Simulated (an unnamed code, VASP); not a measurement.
# Mg12O11: results and run times by method

The system is a supercell of composition Mg12O11 with a charge of −1 per cell. A run at the HSE06 level (23 atoms, 1×1×1 shifted k mesh) finished in 9.3 s in the unnamed code, on one NVIDIA H100 GPU and 4 threads of an AMD EPYC 7R13 (Zen 3).

Cell: 23 atoms, edges of 5.960, 5.960 and 8.940 Å, angles of 60°, 9.76 Å³ per atom. Single points with forces, populations and analysis of states, computed with the unnamed code. Settings: a 1×1×1 shifted k mesh; spin-polarised; symmetry off.
- r²SCAN (plane waves to 500 eV with PAW): 18 s on 4 threads of an AMD EPYC 7R13 (Zen 3); gap 0.28 eV, largest force 0.135 eV/Å, net moment 1.00 μB
- HSE06 (plane waves to 420 eV with PAW): 9.3 s on one NVIDIA H100 GPU and 4 threads of an AMD EPYC 7R13 (Zen 3); gap 0.86 eV, largest force 0.068 eV/Å, net moment 1.00 μB

No ratio is drawn from the two times, since the runs differ in hardware and settings. At one k point in this cell, the results of HSE06 may be off.

The cell is the same as above. Single points with forces, stress, populations and fields on a grid, computed with VASP 6.6.1. Settings: a 1×1×1 shifted k mesh; spin-polarised; symmetry off. Hardware for each run: 1 MPI rank on an Intel Xeon Platinum 8259CL (Cascade Lake).
- PBEsol (plane waves to 520 eV with PAW (Mg, O)): largest force 0.017 eV/Å, net moment 0.01 μB
- r²SCAN (plane waves to 580 eV with PAW (Mg, O)): largest force 0.099 eV/Å, net moment 0.83 μB

The HSE06 run was launched with `dft run in.yaml --threads 4 --pin off --max-ram 61750MiB --runs-dir r --events-out ev --progress --plain --backend cuda --devices 0, --max-vram 37GiB`.

Times are wall-clock times, each measured once on a shared host, where other jobs can slow it. Other jobs may have used the GPU too. The unnamed code was a development build of December 2026, and later builds may differ in speed. With spin, its times can include a search for a lower state. Gaps lie between the cell's highest filled and lowest empty level on the k mesh. The 1×1×1 mesh is coarse, and a denser one would cost more. The results hold for the settings shown, and need not be converged.
